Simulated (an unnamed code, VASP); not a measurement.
# The cost of calculations on TaSn

The system is a crystal of composition TaSn. A relaxation of cell and atoms at the r²SCAN level (2 atoms, 6×6×6 k mesh) took 18 s in the unnamed code, on 1 thread of an Arm Neoverse V2.

Starting cell: 2 atoms, space group P4/mmm, edges of 2.997, 2.997 and 3.342 Å, angles of 90°, 15.00 Å³ per atom. Relaxation of cell and atoms, run with the unnamed code. Settings: plane waves to 500 eV with PAW; a 6×6×6 k mesh; no spin polarisation. r²SCAN took 18 s on 1 thread of an Arm Neoverse V2. Result: relaxed volume 19.55 Å³/atom, no gap.

Starting cell: 2 atoms, space group P4/mmm, edges of 3.382, 3.382 and 3.486 Å, angles of 90°, 19.94 Å³ per atom. Relaxation of cell and atoms, computed with VASP 6.6.1. Settings: plane waves to 500 eV with PAW (Sn_d, Ta_pv); a 16×16×16 k mesh; no spin polarisation; PBE. Result: relaxed volume 19.93 Å³/atom, no gap.

The r²SCAN run was launched with `dft run input.yaml --threads 1 --pin off --max-ram 2560MiB --backend cpu --events-out ev --progress --plain --runs-dir out`.

Times are wall-clock times, each measured once on a shared host, where other jobs can slow it. The unnamed code was a development build of December 2026, and later builds may differ in speed. Results belong to these settings; their convergence is not shown here.
